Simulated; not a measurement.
# B4NH5 at 4 levels of theory: results, times and hardware

B4NH5 has 10 atoms, and is taken here with a charge of −1 and with spin multiplicity 2. A run at the PBE0-D4/def2-TZVPD level (230 basis functions) took 30 s, on 4 threads of an Arm Neoverse V1, building on an earlier run.

Neighbour distances: B–N 1.54 to 1.70 Å, B–B 1.61 to 1.80 Å, N–H 1.02 Å, B–H 1.19 to 1.20 Å. Single points, computed with an electronic-structure code. Settings: unrestricted. Each one ran with 4 threads of an Arm Neoverse V1.

| Method | Basis | Energy (hartree) | Wall time | Notes |
| --- | --- | --- | --- | --- |
| PBE-D4 | def2-TZVPD (230 functions) | −156.91643 | 13 s | no search from other starts; started from an earlier run |
| r²SCAN-D4 | def2-TZVPD (230 functions) | −157.03946 | 41 s | no search from other starts; started from an earlier run |
| PBE0-D4 | def2-TZVPD (230 functions) | −156.93417 | 30 s | no search from other starts; started from an earlier run |
| B2GP-PLYP | STO-3G (30 functions) | −154.61287 | 1.6 s | 5 frozen orbitals; also forces |

No ratio to PBE-D4/def2-TZVPD is drawn for r²SCAN-D4/def2-TZVPD, PBE0-D4/def2-TZVPD or B2GP-PLYP/STO-3G, because of different settings or a start from an earlier run. The highest filled level lies above zero in at least one run, where the extra charge is then held only by the finite basis.

The PBE0-D4/def2-TZVPD run was launched with `dft run in.yaml --threads 4 --pin off --events-out ev --progress --plain --max-ram 3916MiB`.

Times are wall-clock times, each measured once on a shared host, where other jobs can slow it. The program was a development build of December 2026, and later builds may differ in speed. Unless noted, its times include a search for a lower state from other starts. The results hold for the settings shown, and need not be converged.
